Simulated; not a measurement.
# How long does CCSD(T) take for C5H3FN2O?

C5H3FN2O (SMILES Cc1nc(C#N)oc1F) has 12 atoms, and is taken here as neutral and with spin multiplicity 1. A run at the CCSD(T)/def2-SVP level (141 basis functions) took 41 s, on 4 threads of an Arm Neoverse V1.

Neighbour distances include: C–F 1.31 Å, C–O 1.35 to 1.38 Å, C–N 1.17 to 1.38 Å, C–C 1.38 to 1.49 Å. Single points, run with an electronic-structure code. Each run used 4 threads of an Arm Neoverse V1.

| Method | Basis | Energy (hartree) | Correlation energy (hartree) | Wall time | Notes |
| --- | --- | --- | --- | --- | --- |
| MP2 | def2-TZVPP (321 functions) | −476.05915 | −1.64591 | 10 s | 9 frozen orbitals |
| CCSD(T) | def2-SVP (141 functions) | −475.26524 | −1.40784 | 41 s | 9 frozen orbitals |

No ratio is drawn from the two times, since the runs differ in settings.

Another geometry was used too. Neighbour distances include: C–F 1.32 Å, C–O 1.34 to 1.36 Å, C–N 1.14 to 1.36 Å, C–C 1.37 to 1.48 Å. Single point, run with an electronic-structure code. Settings: def2-SVP (141 functions); no search from other starts. r²SCAN-D4 took 1.9 s on 4 threads of an Arm Neoverse V1. Result: energy −476.25461 hartree.

The CCSD(T)/def2-SVP run was launched with `dft run input.yaml --threads 4 --pin off --max-ram 7830MiB --events-out events.jsonl --progress --plain --runs-dir runs`.

Each time is the wall time of a single run on a host shared with other jobs, which makes it rough. The times of the program are those of a development build of December 2026. Unless noted, its times include a search for a lower state from other starts. Results belong to these settings; their convergence is not shown here.
